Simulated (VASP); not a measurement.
# What PBE and r²SCAN cost for CaLa3

The system is a crystal of composition CaLa3. A run at the r²SCAN level (4 atoms, 10×10×10 k mesh) finished in 12 min in VASP, with 1 MPI rank on an Intel Xeon.

Cell: 4 atoms, space group Pm-3m, edges of 5.332 Å, angles of 90°, 37.90 Å³ per atom. Single points, computed with VASP 6.6.1. Settings: no spin polarisation. Hardware for each run: 1 MPI rank on an Intel Xeon.

| Method | Basis | k mesh | Gap (eV) | Pressure (GPa) | Wall time |
| --- | --- | --- | --- | --- | --- |
| PBE | PAW (Ca_sv, La), 520 eV | 4×4×4 | none | 0.0 | 35 s |
| RPBE | PAW (Ca_sv, La), 500 eV | 10×10×10 | none | 1.3 | 3.3 min |
| r²SCAN | PAW (Ca_sv, La), 520 eV | 10×10×10 | none | 0.4 | 12 min |

No ratio to PBE is drawn for r²SCAN, since the runs differ in settings. The time of r²SCAN includes a first step with PBE, which took 2.6 min.

Each step of the r²SCAN run was launched with `mpirun -np 1 vasp_std > vasp.out`.

Each time is the wall time of a single run on a host shared with other jobs, which makes it rough. Results belong to these settings; their convergence is not shown here.
